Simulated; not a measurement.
# How long does r²SCAN take for C4H6BClSi?

C4H6BClSi (SMILES B[SiH]1C=CC(Cl)=C1) has 13 atoms, and is taken here as neutral and with spin multiplicity 1. A run at the r²SCAN-D4/def2-SVP level (136 basis functions) finished in 10 s, on 2 threads of an Intel Xeon at 2.5 GHz (Skylake/Cascade Lake). Every run below took under a minute.

Neighbour distances include: C–Cl 1.73 Å, Si–C 1.90 Å, B–Si 1.96 Å, C–C 1.33 to 1.45 Å. Single points, run with an electronic-structure code. Each run used 2 threads of an Intel Xeon at 2.5 GHz (Skylake/Cascade Lake).

| Method | Basis | Energy (hartree) | HOMO–LUMO gap (eV) | Wall time | Notes |
| --- | --- | --- | --- | --- | --- |
| r²SCAN-D4 | def2-SVP (136 functions) | −929.96201 | 2.32 | 10 s | no search from other starts |
| HF | STO-3G (49 functions) | −917.60316 | – | 3.3 s |  |

No cost ratio is given, since the runs differ in settings. A busy host probably lengthened the run of HF/STO-3G.

The r²SCAN-D4/def2-SVP run was launched with `dft run input.yaml --threads 2 --pin off --max-ram 5220MiB --events-out events.jsonl --progress --plain --runs-dir runs`.

Each time is the wall time of a single run on a shared host, where other jobs can slow it. The times of the program are those of a development build of December 2026. Unless noted, its times include a search for a lower state from other starts. The results hold for the settings shown, and need not be converged.
